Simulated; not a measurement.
The cost of calculations on C4H2K

C4H2K (SMILES [CH]1[C]2[C]3[CH][K]123) has 7 atoms, and is taken here as neutral and with spin multiplicity 2. A run at the CCSD(T)/def2-SVP level (90 basis functions) finished in 71 s, on 2 threads of an AMD EPYC (Zen 3). Every run below took under five minutes.

Neighbour distances: K–C 2.77 to 2.96 Å, C–C 1.27 to 1.34 Å, C–H 1.09 Å. Single points, computed with an electronic-structure code. Settings: unrestricted. Each one ran with 2 threads of an AMD EPYC (Zen 3).

Method   Basis                       Energy (hartree)  Correlation energy (hartree)  Dipole (D)  Wall time  Notes
PBE0     def2-TZVPD (202 functions)  −753.10378        –                             6.79        43 s       also forces
MP2      def2-TZVPP (185 functions)  −752.44947        −0.75205                      –           71 s       9 frozen orbitals
CCSD(T)  def2-SVP (90 functions)     −752.05603        −0.60761                      –           71 s       9 frozen orbitals

No ratio to PBE0/def2-TZVPD is drawn for MP2/def2-TZVPP or CCSD(T)/def2-SVP, since the runs differ in settings. ⟨S²⟩ of the unrestricted determinant reaches 1.14, against 0.75 for a pure spin state. The T1 diagnostic reaches 0.050, so coupled cluster is less dependable here than usual.

Another geometry was used too. Neighbour distances: K–C 2.77 to 2.91 Å, C–C 1.24 to 1.34 Å, C–H 1.06 Å. Single point, run with an electronic-structure code. Settings: def2-SVP (90 functions); unrestricted; no search from other starts. r²SCAN-D4 took 8.4 s on 2 threads of an AMD EPYC (Zen 3). Result: energy −753.08918 hartree.

The CCSD(T)/def2-SVP run was launched with:
    dft run input.yaml --threads 2 --pin off --max-ram 4350MiB --events-out events.jsonl --progress --plain --runs-dir runs

Each time is the wall time of a single run on a host shared with other jobs, which makes it rough. The times of the program are those of a development build of December 2026. Unless noted, its times include a search for a lower state from other starts. Results belong to these settings; their convergence is not shown here.
